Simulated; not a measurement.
# Na3Lu2 at 2 levels of theory: results, times and hardware

The system is a crystal of composition Na3Lu2. A run at the r²SCAN level (5 atoms, 12×12×12 k mesh) took 2.1 min, on 1 thread of an AMD EPYC 7R43 (Zen 3). Every run below took under five minutes.

Starting cell: 5 atoms, space group I4/mmm, edges of 9.919 Å, angles of 157.8°, 157.8° and 31.7°, 27.95 Å³ per atom. Relaxation of cell and atoms, run with an electronic-structure code. Settings: plane waves to 420 eV with PAW; a 6×6×6 k mesh; no spin polarisation. PBE took 69 s on 1 thread of an AMD EPYC 7R43 (Zen 3). Result: relaxed volume 32.38 Å³/atom, no gap.

Another cell: 5 atoms, space group I4/mmm, edges of 14.266 Å, angles of 166.2°, 166.2° and 19.6°, 33.24 Å³ per atom. Single point with forces and stress, run with an electronic-structure code. Settings: plane waves to 500 eV with PAW; a 12×12×12 k mesh; no spin polarisation. r²SCAN took 2.1 min on 1 thread of an AMD EPYC 7R43 (Zen 3). Result: no gap, pressure 0.1 GPa, largest force 0.071 eV/Å.

The r²SCAN run was launched with `dft run input.yaml --threads 1 --pin off --max-ram 2560MiB --backend cpu --events-out ev --progress --plain --runs-dir out`.

Each time is the wall time of a single run on a host shared with other jobs, which makes it rough. The times of the program are those of a development build of December 2026. Results belong to these settings; their convergence is not shown here.
